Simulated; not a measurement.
# What r²SCAN and CCSD(T) cost for C5H6FNO

C5H6FNO (SMILES COc1ccc(F)[nH]1) has 14 atoms, and is taken here as neutral and with spin multiplicity 1. A run at the CCSD(T)/def2-SVP level (142 basis functions) finished in 2.2 min, on 2 threads of an Intel Xeon at 2.5 GHz (Skylake/Cascade Lake). Every run below took under five minutes.

Neighbour distances include: C–F 1.32 Å, C–O 1.34 to 1.40 Å, C–N 1.37 Å, C–C 1.36 to 1.44 Å. Single points, run with an electronic-structure code. Each one ran with 2 threads of an Intel Xeon at 2.5 GHz (Skylake/Cascade Lake).

| Method | Basis | Energy (hartree) | Correlation energy (hartree) | Wall time | Notes |
| --- | --- | --- | --- | --- | --- |
| MP2 | def2-TZVPP (332 functions) | −423.19029 | −1.48287 | 55 s | 8 frozen orbitals |
| CCSD(T) | def2-SVP (142 functions) | −422.48891 | −1.27022 | 2.2 min | 8 frozen orbitals |

No ratio is drawn from the two times, since the runs differ in settings.

Another geometry was used too. Neighbour distances include: C–F 1.34 Å, C–O 1.36 to 1.41 Å, C–N 1.36 Å, C–C 1.36 to 1.42 Å. Single point, run with an electronic-structure code. Settings: def2-SVP (142 functions); no search from other starts. r²SCAN-D4 took 7.8 s on 2 threads of an Intel Xeon at 2.5 GHz (Skylake/Cascade Lake). Result: energy −423.38697 hartree, HOMO–LUMO gap 5.44 eV.

The CCSD(T)/def2-SVP run was launched with `dft run input.yaml --threads 2 --pin off --max-ram 5220MiB --events-out events.jsonl --progress --plain --runs-dir runs`.

Each time is the wall time of a single run on a host shared with other jobs, which makes it rough. The program was a development build of December 2026, and later builds may differ in speed. Unless noted, its times include a search for a lower state from other starts. Results belong to these settings; their convergence is not shown here.
